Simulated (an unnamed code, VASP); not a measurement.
# The cost of calculations on Ru

The system is a crystal of composition Ru. A relaxation of cell and atoms at the B3LYP level (2 atoms, 6×6×3 k mesh) needed 76 s in the unnamed code, on 2 threads of an Intel Xeon at 2.5 GHz (Skylake/Cascade Lake).

Starting cell: 2 atoms, space group P6_3/mmc, edges of 2.706, 2.706 and 4.282 Å, angles of 90°, 90° and 120°, 13.57 Å³ per atom. Relaxations of cell and atoms, computed with the unnamed code. Settings: no spin polarisation.

| Method | Basis | k mesh | Relaxed volume (Å³/atom) | Gap (eV) | Wall time | Hardware | Notes |
| --- | --- | --- | --- | --- | --- | --- | --- |
| PBE | PAW, 420 eV | 11×11×6 | 13.77 | none | 7.6 s | 2 threads, Intel Xeon at 2.5 GHz (Skylake/Cascade Lake) |  |
| PBEsol-D4 | PAW, 420 eV | 11×11×6 | 13.19 | none | 9.4 s | 2 threads, Intel Xeon at 2.5 GHz (Skylake/Cascade Lake) |  |
| r²SCAN | PAW, 500 eV | 11×11×6 | 13.49 | none | 9.6 s | 2 threads, Arm Neoverse V2 |  |
| B3LYP | PAW, 420 eV | 6×6×3 | 13.83 | none | 76 s | 2 threads, Intel Xeon at 2.5 GHz (Skylake/Cascade Lake) | also fields on a grid |
| HSE06 | PAW, 420 eV | 6×6×3 | 13.23 | none | 90 s | 2 threads, Intel Xeon at 2.5 GHz (Skylake/Cascade Lake) | also fields on a grid |

No ratio to PBE is drawn for r²SCAN, B3LYP or HSE06, since the runs differ in hardware or settings.

The cell is the same as at the start above. Single points with forces and stress, run with VASP 6.6.1. Settings: plane waves to 520 eV with PAW (Ru_pv); no spin polarisation.

| Method | k mesh | Gap (eV) | Pressure (GPa) |
| --- | --- | --- | --- |
| revPBE | 10×10×6 | none | 7.7 |
| r²SCAN | 10×10×6 | none | −0.5 |
| HF | 6×6×3 | none | −13.9 |
| B3LYP | 6×6×3 | none | 7.0 |

Another cell: 2 atoms, space group P6_3/mmc, edges of 2.691, 2.691 and 4.250 Å, angles of 90°, 90° and 120°, 13.33 Å³ per atom. Single points with forces and populations, run with the unnamed code. Settings: a 13×13×7 k mesh; no spin polarisation.

| Method | Basis | Gap (eV) | Wall time | Hardware |
| --- | --- | --- | --- | --- |
| PBE | PAW, 420 eV | none | 5.6 s | 1 × NVIDIA H100 + 2 threads, AMD EPYC 7R13 (Zen 3) |
| r²SCAN | PAW, 500 eV | none | 2.2 s | 1 × NVIDIA GB300 + 8 threads, Arm Neoverse V2 |
| PBE0 | PAW, 420 eV | none | 48 s | 1 × NVIDIA H100 + 2 threads, AMD EPYC 7R13 (Zen 3) |

No ratio to PBE is drawn for r²SCAN or PBE0, because of different hardware or settings or a GPU on a shared host.

The B3LYP (unnamed code) run was launched with `dft run input.yaml --threads 2 --pin off --max-ram 5632MiB --backend cpu --events-out ev --progress --plain --runs-dir out`.

Times are wall-clock times, each measured once on a host shared with other jobs, which makes it rough. Other jobs may have used the GPU too. The times of the unnamed code are those of a development build of December 2026. The 6×6×3 mesh is coarse, and a denser one would cost more. Results belong to these settings; their convergence is not shown here.
